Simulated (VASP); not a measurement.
# Timings for BaFe: PBE and r²SCAN

The system is a crystal of composition BaFe. A run at the r²SCAN level (2 atoms, 9×9×9 k mesh) finished in 95 s in VASP, with 1 MPI rank on an Intel Xeon Platinum 8559C (Emerald Rapids). Every run below took under five minutes.

Cell: 2 atoms, space group Pm-3m, edges of 3.629 Å, angles of 90°, 23.90 Å³ per atom. Single points, run with VASP 6.6.1. Settings: no spin polarisation.
- PBE (plane waves to 600 eV with PAW (Ba_sv, Fe); 5×5×5 mesh): 9.1 s with 1 MPI rank on an Intel Xeon 6975P-C (Granite Rapids); no gap, pressure 4.1 GPa
- r²SCAN (plane waves to 660 eV with PAW (Ba_sv, Fe); 9×9×9 mesh): 95 s with 1 MPI rank on an Intel Xeon Platinum 8559C (Emerald Rapids); no gap, pressure 3.9 GPa

No cost ratio is given, since the runs differ in hardware and settings. The time of r²SCAN includes a first step with PBE, which took 19 s.

Each step of the r²SCAN run was launched with `mpirun -np 1 vasp_std > vasp.out`.

Each time is the wall time of a single run on a host shared with other jobs, which makes it rough. Results belong to these settings; their convergence is not shown here.
